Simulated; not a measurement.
How long does CCSD(T) take for CH4NSb?

CH4NSb (SMILES C=[N][SbH2]) has 7 atoms, and is taken here as neutral and with spin multiplicity 1. A run at the CCSD(T)/def2-TZVPP level (168 basis functions) needed 49 s, on 2 threads of an Arm Neoverse V1. Every run below took under a minute.

Neighbour distances: Sb–N 2.06 Å, C–N 1.26 Å, Sb–H 1.71 to 1.72 Å, C–H 1.10 Å. Single points, run with an electronic-structure code. Settings: core potential. Each one ran with 2 threads of an Arm Neoverse V1.

Method     Basis                       Energy (hartree)  Correlation energy (hartree)  HOMO–LUMO gap (eV)  Dipole (D)  Wall time  Notes
LDA        def2-TZVPP (168 functions)  −334.30537        –                             3.73                –           1.0 s
revPBE-D4  def2-TZVPP (168 functions)  −335.54347        –                             3.89                –           1.7 s
B97M-V     def2-TZVPP (168 functions)  −335.49830        –                             4.44                –           8.0 s
r²SCAN-D4  def2-TZVPP (168 functions)  −335.54305        –                             4.31                1.28        4.2 s      also forces
BHLYP-D4   def2-TZVPP (168 functions)  −335.38374        –                             8.05                –           2.6 s
HSE06-D4   def2-TZVPP (168 functions)  −335.39134        –                             5.31                –           2.5 s
PBE0-D4    def2-TZVPP (168 functions)  −335.39866        –                             6.08                –           2.1 s
PBE-QIDH   def2-TZVPP (168 functions)  −335.17765        –                             –                   –           4.5 s      6 frozen orbitals
MP2        def2-QZVPP (316 functions)  −334.88260        −0.98217                      –                   –           12 s       6 frozen orbitals
RPA@PBE    def2-TZVPP (168 functions)  −334.95213        −1.10139                      –                   –           4.8 s      6 frozen orbitals
CCSD(T)    def2-TZVPP (168 functions)  −334.65514        −0.76143                      –                   –           49 s       6 frozen orbitals

With matching settings and hardware, PBE-QIDH/def2-TZVPP took about 4.5 times as long as LDA/def2-TZVPP, RPA@PBE/def2-TZVPP about 4.8 times and CCSD(T)/def2-TZVPP about 49 times. No ratio to LDA/def2-TZVPP is drawn for r²SCAN-D4/def2-TZVPP or MP2/def2-QZVPP, since the runs differ in settings.

The CCSD(T)/def2-TZVPP run was launched with:
    dft run in.yaml --threads 2 --pin off --events-out ev --progress --plain --max-ram 4352MiB

Each time is the wall time of a single run on a host shared with other jobs, which makes it rough. The times of the program are those of a development build of December 2026. Unless noted, its times include a search for a lower state from other starts. Results belong to these settings; their convergence is not shown here.
